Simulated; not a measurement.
# MgSi4N2: results and run times by method

The system is a crystal of composition MgSi4N2. A run at the r²SCAN level (7 atoms, 8×8×8 k mesh) needed 23 s, on 1 thread of an Arm Neoverse V1. Every run below took under five minutes.

Cell: 7 atoms, space group I4/mmm, edges of 4.980 Å, angles of 105.3°, 105.3° and 118.2°, 13.34 Å³ per atom. Single points with forces and stress, computed with an electronic-structure code. Settings: an 8×8×8 k mesh; no spin polarisation. Hardware for each run: 1 thread of an Arm Neoverse V1.
- PBE (plane waves to 420 eV with PAW; also bands on a path, DOS, Bader charges, populations and fields on a grid): 2.1 min; no gap, pressure 0.0 GPa, largest force 0.003 eV/Å
- r²SCAN (plane waves to 500 eV with PAW): 23 s; no gap, pressure −3.0 GPa, largest force 0.092 eV/Å

No cost ratio is given, since the runs differ in settings.

The r²SCAN run was launched with `dft run input.yaml --threads 1 --pin off --max-ram 2560MiB --backend cpu --events-out ev --progress --plain --runs-dir out`.

Times are wall-clock times, each measured once on a shared host, where other jobs can slow it. The times of the program are those of a development build of December 2026. The results hold for the settings shown, and need not be converged.
